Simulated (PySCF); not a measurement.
# C12H12Gd: results and run times by method

C12H12Gd has 25 atoms, and is taken here with a charge of +3 and with spin multiplicity 1. A run at the TPSSh level (261 basis functions) finished in 46 s in PySCF, on 8 threads of an Arm Neoverse V1, building on an earlier run.

Neighbour distances: Gd–C 2.80 to 2.84 Å, C–C 1.42 Å, C–H 1.10 to 1.11 Å. Single points with forces, computed with PySCF 2.14.0. Settings: Gd lcecp-1-SVP with ECP53, C def2-SVP, H def2-SVP (261 functions); density fitting; 7 f electrons in the core, outside the multiplicity; started from an earlier run. Hardware for each run: 8 threads of an Arm Neoverse V1.

| Method | Energy (hartree) | HOMO–LUMO gap (eV) | Wall time |
| --- | --- | --- | --- |
| BLYP | −498.77024 | 3.17 | 21 s |
| TPSS | −499.13994 | 3.47 | 39 s |
| r²SCAN | −498.76184 | 3.65 | 36 s |
| TPSSh | −499.08516 | 4.18 | 46 s |

No ratio to BLYP is drawn for TPSS, r²SCAN or TPSSh, because of a start from an earlier run.

The TPSSh run was launched with `OMP_NUM_THREADS=8 python run.py`.

Times are wall-clock times, each measured once on a host shared with other jobs, which makes it rough. Results belong to these settings; their convergence is not shown here.
